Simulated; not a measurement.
Ru3: results and run times by method

Ru3 has 3 atoms, and is taken here with a charge of +1 and with spin multiplicity 2. A run at the RPA@PBE/def2-TZVP level (120 basis functions) finished in 8.1 s, on 4 threads of an Intel Xeon at 2.5 GHz, building on an earlier run. Every run below took under a minute.

Neighbour distances: Ru–Ru 2.22 to 2.73 Å. Single points, run with an electronic-structure code. Settings: def2-TZVP (120 functions); unrestricted; no search from other starts; core potential; started from an earlier run. Hardware for each run: 4 threads of an Intel Xeon at 2.5 GHz.

Method     Energy (hartree)  Correlation energy (hartree)  Wall time  Notes
LDA        −283.89619        –                             2.6 s
PBE-D4     −284.48133        –                             6.5 s
r²SCAN-D4  −284.49820        –                             17 s
HF         −282.05872        –                             25 s
B3LYP-D4   −284.45576        –                             14 s
HSE06-D4   −284.31566        –                             13 s
ωB97X-V    −284.16791        –                             54 s
RPA@PBE    −283.79991        −2.02706                      8.1 s      no frozen orbitals

No ratio to PBE-D4 is drawn for the higher levels, because of a start from an earlier run. ⟨S²⟩ of the unrestricted determinant reaches 4.70, against 0.75 for a pure spin state.

The RPA@PBE run was launched with:
    dft run in.yaml --threads 4 --pin off --events-out ev --progress --plain --max-ram 3916MiB

Each time is the wall time of a single run on a host shared with other jobs, which makes it rough. The program was a development build of December 2026, and later builds may differ in speed. Results belong to these settings; their convergence is not shown here.
